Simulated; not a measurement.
# CH4GeN2: results and run times by method

CH4GeN2 has 8 atoms, and is taken here with a charge of −1 and with spin multiplicity 2. A run at the B2PLYP/def2-mTZVPP level (123 basis functions) finished in 15 s, on 2 threads of an Arm Neoverse V2.

Neighbour distances include: Ge–N 1.77 Å, C–N 1.14 Å, Ge–H 1.61 Å, N–H 1.00 to 1.03 Å. No bond of normal length joins GeNH3 and CHN, which come within 3.21 Å. The geometry need not be a minimum. Single point, run with an electronic-structure code. Settings: def2-TZVPD (201 functions); restricted open-shell. B97 took 34 s on 2 threads of an Arm Neoverse V2. Result: energy −2226.86801 hartree.

Another geometry was used too. Neighbour distances include: Ge–N 1.86 Å, C–N 1.16 Å, Ge–H 1.68 Å, N–H 0.91 to 1.03 Å. No bond of normal length joins GeNH3 and CHN, which come within 3.19 Å. The geometry need not be a minimum. Single point, run with an electronic-structure code. Settings: def2-mTZVPP (123 functions); unrestricted. B2PLYP (12 frozen orbitals) took 15 s on 2 threads of an Arm Neoverse V2. Result: energy −2226.48209 hartree.

The B2PLYP/def2-mTZVPP run was launched with `dft run in.yaml --threads 2 --pin off --events-out ev --progress --plain --max-ram 4352MiB`.

Each time is the wall time of a single run on a host shared with other jobs, which makes it rough. The times of the program are those of a development build of December 2026. Unless noted, its times include a search for a lower state from other starts. The results hold for the settings shown, and need not be converged.
